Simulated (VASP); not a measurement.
# GeSi23O48: results and run times by method

The system is a periodic cell of composition GeSi23O48. A run at the HSE06 level (72 atoms, 1×1×1 k mesh) finished in 8.3 min in VASP, on one NVIDIA H100 GPU and 4 MPI ranks on an AMD EPYC 7R13 (Zen 3).

Cell: 72 atoms, space group Cmmm, edges of 8.409, 8.409 and 8.062 Å, angles of 90°, 7.92 Å³ per atom. Single points with forces, stress and fields on a grid, computed with VASP 6.6.1. Settings: no spin polarisation.

| Method | Basis | k mesh | Gap (eV) | Pressure (GPa) | Largest force (eV/Å) | Wall time | Hardware | Notes |
| --- | --- | --- | --- | --- | --- | --- | --- | --- |
| PBEsol | PAW (Ge_d, O, Si), 600 eV | 1×1×1 shifted | 5.58 | 0.3 | 0.055 | 29 min | 1 MPI rank, Intel Xeon Platinum 8259CL (Cascade Lake) | symmetry off |
| HSE06 | PAW (Ge_d, O, Si), 520 eV | 1×1×1 | 7.07 | −4.8 | 0.184 | 8.3 min | 1 × NVIDIA H100 + 4 MPI ranks, AMD EPYC 7R13 (Zen 3) | PRECFOCK = Fast |

No ratio is drawn from the two times, since the runs differ in hardware and settings. The time of HSE06 includes a first step with PBE, which took 2.6 min. A busy host probably lengthened the run of HSE06.

Each step of the HSE06 run was launched with `mpirun -np 4 vasp_gam > vasp.out`.

Each time is the wall time of a single run on a shared host, where other jobs can slow it. Other jobs may have used the GPU too. Gaps are read on the k mesh, which can miss the band edges. The 1×1×1 mesh is coarse, and a denser one would cost more. Results belong to these settings; their convergence is not shown here.
